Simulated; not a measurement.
C4H7ClF2: results and run times by method

C4H7ClF2 (SMILES CC(F)C(C)(F)Cl) has 14 atoms, and is taken here as neutral and with spin multiplicity 1. A run at the CCSD(T)/def2-SVP level (137 basis functions) finished in 32 s, on 4 threads of an Arm Neoverse V1. Every run below took under a minute.

Neighbour distances: C–Cl 1.81 Å, C–F 1.37 to 1.38 Å, C–C 1.51 to 1.53 Å, C–H 1.10 to 1.11 Å. Single points, computed with an electronic-structure code. Hardware for each run: 4 threads of an Arm Neoverse V1.

Method   Basis                       Energy (hartree)  Correlation energy (hartree)  Wall time  Notes
MP2      def2-TZVPP (326 functions)  −815.46084        −1.37461                      9.3 s      11 frozen orbitals
CCSD(T)  def2-SVP (137 functions)    −814.66415        −1.15727                      32 s       11 frozen orbitals

No cost ratio is given, since the runs differ in settings.

Another geometry was used too. Neighbour distances: C–Cl 1.79 Å, C–F 1.37 to 1.38 Å, C–C 1.51 to 1.54 Å, C–H 1.08 to 1.10 Å. Single point, run with an electronic-structure code. Settings: def2-SVP (137 functions); no search from other starts. r²SCAN-D4 took 2.1 s on 4 threads of an Arm Neoverse V1. Result: energy −815.91033 hartree.

The CCSD(T)/def2-SVP run was launched with:
    dft run input.yaml --threads 4 --pin off --max-ram 7830MiB --events-out events.jsonl --progress --plain --runs-dir runs

Times are wall-clock times, each measured once on a host shared with other jobs, which makes it rough. The times of the program are those of a development build of December 2026. Unless noted, its times include a search for a lower state from other starts. Results belong to these settings; their convergence is not shown here.
